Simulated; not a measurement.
# How long does CCSD(T) take for CH5LiSSi?

CH5LiSSi has 9 atoms, and is taken here as neutral and with spin multiplicity 1. A run at the CCSD(T)/def2-TZVPP level (204 basis functions) needed 27 s, on 2 threads of an Intel Xeon 6975P-C (Granite Rapids).

Neighbour distances include: Si–S 2.28 Å, Si–C 1.79 Å, Li–S 2.40 Å, Li–Si 2.65 Å. Single points, computed with an electronic-structure code. Settings: def2-TZVPP (204 functions). Hardware for each run: 2 threads of an Intel Xeon 6975P-C (Granite Rapids).
- PBE-D4: 1.9 s; energy −735.99167 hartree
- r²SCAN-D4: 3.2 s; energy −736.30847 hartree
- B3LYP-D4: 2.7 s; energy −736.45404 hartree
- PBE0-D4: 3.8 s; energy −736.06521 hartree, HOMO–LUMO gap 4.91 eV
- ωB97M-V: 7.0 s; energy −736.31050 hartree
- CCSD(T) (11 frozen orbitals): 27 s; energy −735.36285 hartree, correlation energy −0.60463 hartree

With matching settings and hardware, r²SCAN-D4 took about 1.7 times as long as PBE-D4, ωB97M-V about 3.8 times and CCSD(T) about 14 times.

The CCSD(T) run was launched with `dft run in.yaml --threads 2 --pin off --events-out ev --progress --plain --max-ram 4352MiB`.

Times are wall-clock times, each measured once on a shared host, where other jobs can slow it. The times of the program are those of a development build of December 2026. Unless noted, its times include a search for a lower state from other starts. The results hold for the settings shown, and need not be converged.
